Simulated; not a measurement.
# C3HB: results and run times by method

C3HB has 5 atoms, and is taken here as neutral and with spin multiplicity 1. A run at the CCSD(T)/def2-TZVPP level (138 basis functions) needed 12 s, on 2 threads of an Arm Neoverse V1.

Neighbour distances: C–C 1.37 to 1.44 Å, B–C 1.46 to 1.66 Å, C–H 1.08 Å. Single points, run with an electronic-structure code. Settings: def2-TZVPP (138 functions). Each run used 2 threads of an Arm Neoverse V1.

| Method | Energy (hartree) | Correlation energy (hartree) | HOMO–LUMO gap (eV) | Wall time | Notes |
| --- | --- | --- | --- | --- | --- |
| PBE-D4 | −139.36155 | – | – | 1.3 s |  |
| r²SCAN-D4 | −139.45730 | – | – | 2.5 s |  |
| B3LYP-D4 | −139.55180 | – | – | 1.4 s |  |
| PBE0-D4 | −139.36459 | – | 2.38 | 1.3 s |  |
| ωB97M-V | −139.49656 | – | – | 6.0 s |  |
| CCSD(T) | −139.22044 | −0.57465 | – | 12 s | 4 frozen orbitals |

On like hardware and at like settings, r²SCAN-D4 took about 1.9 times as long as PBE-D4, ωB97M-V about 4.6 times and CCSD(T) about 8.9 times.

The CCSD(T) run was launched with `dft run in.yaml --threads 2 --pin off --events-out ev --progress --plain --max-ram 4352MiB`.

Times are wall-clock times, each measured once on a shared host, where other jobs can slow it. The program was a development build of December 2026, and later builds may differ in speed. Unless noted, its times include a search for a lower state from other starts. The results hold for the settings shown, and need not be converged.
